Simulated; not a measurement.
# The cost of calculations on C2H6SSi2

C2H6SSi2 (SMILES C=C1[SiH2][SiH2]S1) has 11 atoms, and is taken here as neutral and with spin multiplicity 1. A run at the CCSD(T)/def2-TZVPP level (272 basis functions) finished in 2.8 min, on 4 threads of an Arm Neoverse V1. Every run below took under five minutes.

Neighbour distances include: Si–S 2.17 Å, Si–Si 2.33 Å, C–S 1.79 Å, Si–C 1.88 Å. Single points, run with an electronic-structure code. Hardware for each run: 4 threads of an Arm Neoverse V1.

| Method | Basis | Energy (hartree) | Correlation energy (hartree) | HOMO–LUMO gap (eV) | Dipole (D) | Wall time | Notes |
| --- | --- | --- | --- | --- | --- | --- | --- |
| PBE-D4 | def2-TZVPP (272 functions) | −1056.48129 | – | 3.84 | 1.09 | 3.1 s | also forces |
| r²SCAN-D4 | def2-TZVPP (272 functions) | −1056.92172 | – | 4.19 | 1.20 | 6.5 s | also forces |
| B3LYP-D4 | def2-TZVPP (272 functions) | −1057.12757 | – | 5.36 | 1.25 | 7.0 s | also forces |
| PBE0-D4 | def2-TZVPP (272 functions) | −1056.57822 | – | 5.74 | – | 4.1 s |  |
| ωB97X-V | def2-TZVPP (272 functions) | −1056.87141 | – | 10.05 | – | 11 s |  |
| B2PLYP | def2-TZVPP (272 functions) | −1056.60188 | – | – | – | 7.5 s | 17 frozen orbitals |
| MP2 | def2-QZVPP (504 functions) | −1055.49088 | −0.78650 | – | – | 32 s | 17 frozen orbitals |
| CCSD(T) | def2-TZVPP (272 functions) | −1055.50196 | −0.82964 | – | – | 2.8 min | 17 frozen orbitals |

On like hardware and at like settings, r²SCAN-D4/def2-TZVPP took about 2.1 times as long as PBE-D4/def2-TZVPP, and B3LYP-D4/def2-TZVPP about 2.3 times. No ratio to PBE-D4/def2-TZVPP is drawn for the other higher levels, since the runs differ in settings.

The CCSD(T)/def2-TZVPP run was launched with `dft run in.yaml --threads 4 --pin off --events-out ev --progress --plain --max-ram 10444MiB`.

Each time is the wall time of a single run on a shared host, where other jobs can slow it. The program was a development build of December 2026, and later builds may differ in speed. Unless noted, its times include a search for a lower state from other starts. Results belong to these settings; their convergence is not shown here.
